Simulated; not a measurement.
# What HF and r²SCAN cost for CH4FSi

CH4FSi has 7 atoms, and is taken here as neutral and with spin multiplicity 2. A run at the r²SCAN-D4/def2-SVP level (66 basis functions) finished in 3.3 s, on 1 thread of an Arm Neoverse V1.

Neighbour distances: Si–C 1.79 Å, C–F 1.36 Å, Si–H 1.46 to 1.47 Å. No bond of normal length joins CH2FSi, H and H, which come within 0.78 Å. Single points, computed with an electronic-structure code. Settings: unrestricted. Each one ran with 1 thread of an Arm Neoverse V1.
- r²SCAN-D4 (def2-SVP, 66 functions; no search from other starts): 3.3 s; energy −429.34665 hartree
- HF (STO-3G, 23 functions): 0.24 s; energy −423.15768 hartree

No cost ratio is given, since the runs differ in settings. ⟨S²⟩ of the unrestricted determinant reaches 1.49, against 0.75 for a pure spin state.

The r²SCAN-D4/def2-SVP run was launched with `dft run input.yaml --threads 1 --pin off --max-ram 2610MiB --events-out events.jsonl --progress --plain --runs-dir runs`.

Times are wall-clock times, each measured once on a shared host, where other jobs can slow it. The times of the program are those of a development build of December 2026. Unless noted, its times include a search for a lower state from other starts. Results belong to these settings; their convergence is not shown here.
